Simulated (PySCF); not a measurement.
# The cost of calculations on C5H6ClF2

C5H6ClF2 has 14 atoms, and is taken here with a charge of −1 and with spin multiplicity 1. A run at the CAM-B3LYP-D3(BJ)/def2-SVPD level (221 basis functions) finished in 10 s in PySCF, on 1 thread of an Arm Neoverse V2. Every run below took under a minute.

Neighbour distances: C–Cl 1.90 Å, C–F 1.35 to 1.36 Å, C–C 1.44 to 1.53 Å, C–H 1.08 to 1.09 Å. Single points, computed with PySCF 2.14.0 (with in-house routines). Settings: density fitting. Each one ran with 1 thread of an Arm Neoverse V2.

| Method | Basis | Energy (hartree) | HOMO–LUMO gap (eV) | Wall time |
| --- | --- | --- | --- | --- |
| CAM-B3LYP-D3(BJ) | def2-SVPD (221 functions) | −853.43454 | 5.45 | 10 s |
| ωB97X-D3(BJ) | ma-def2-SVP (178 functions) | −853.67696 | 6.21 | 11 s |

No cost ratio is given, since the runs differ in settings.

Times are wall-clock times, each measured once on a host shared with other jobs, which makes it rough. The results hold for the settings shown, and need not be converged.
